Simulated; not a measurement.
# What PBE and CCSD(T) cost for SO2F

SO2F has 4 atoms, and is taken here with a charge of −1 and with spin multiplicity 1. A run at the CCSD(T)/def2-TZVPPD level (171 basis functions) took 20 s, on 2 threads of an Arm Neoverse V1. Every run below took under a minute.

Neighbour distances: S–F 1.74 Å, S–O 1.46 Å. Single points, run with an electronic-structure code. Each run used 2 threads of an Arm Neoverse V1.

| Method | Basis | Energy (hartree) | Correlation energy (hartree) | HOMO–LUMO gap (eV) | Wall time | Notes |
| --- | --- | --- | --- | --- | --- | --- |
| BLYP-D4 | def2-TZVPPD (171 functions) | −648.68975 | – | – | 1.9 s |  |
| PBE-D4 | def2-TZVPPD (171 functions) | −648.29732 | – | – | 1.7 s |  |
| B97M-V | def2-TZVPPD (171 functions) | −648.50411 | – | – | 7.0 s |  |
| r²SCAN-D4 | def2-TZVPPD (171 functions) | −648.56068 | – | – | 3.4 s |  |
| HF | STO-3G (24 functions) | −638.46068 | – | – | 0.10 s |  |
| HSE06-D4 | def2-TZVPPD (171 functions) | −648.28690 | – | – | 2.7 s |  |
| PBE0-D4 | def2-TZVPPD (171 functions) | −648.30444 | – | 6.08 | 2.4 s |  |
| ωB97M-V | def2-TZVPPD (171 functions) | −648.61633 | – | – | 8.0 s |  |
| B2PLYP | def2-TZVPPD (171 functions) | −648.42787 | – | – | 4.4 s | 8 frozen orbitals |
| MP2 | def2-QZVPPD (277 functions) | −647.88567 | −1.01109 | – | 8.5 s | 8 frozen orbitals |
| CCSD(T) | def2-TZVPPD (171 functions) | −647.82031 | −0.96886 | – | 20 s | 8 frozen orbitals |

With matching settings and hardware, ωB97M-V/def2-TZVPPD took about 4.7 times as long as PBE-D4/def2-TZVPPD, B2PLYP/def2-TZVPPD about 2.6 times and CCSD(T)/def2-TZVPPD about 11 times. No ratio to PBE-D4/def2-TZVPPD is drawn for MP2/def2-QZVPPD, since the runs differ in settings.

The CCSD(T)/def2-TZVPPD run was launched with `dft run in.yaml --threads 2 --pin off --events-out ev --progress --plain --max-ram 5222MiB`.

Times are wall-clock times, each measured once on a shared host, where other jobs can slow it. The times of the program are those of a development build of December 2026. Unless noted, its times include a search for a lower state from other starts. The results hold for the settings shown, and need not be converged.
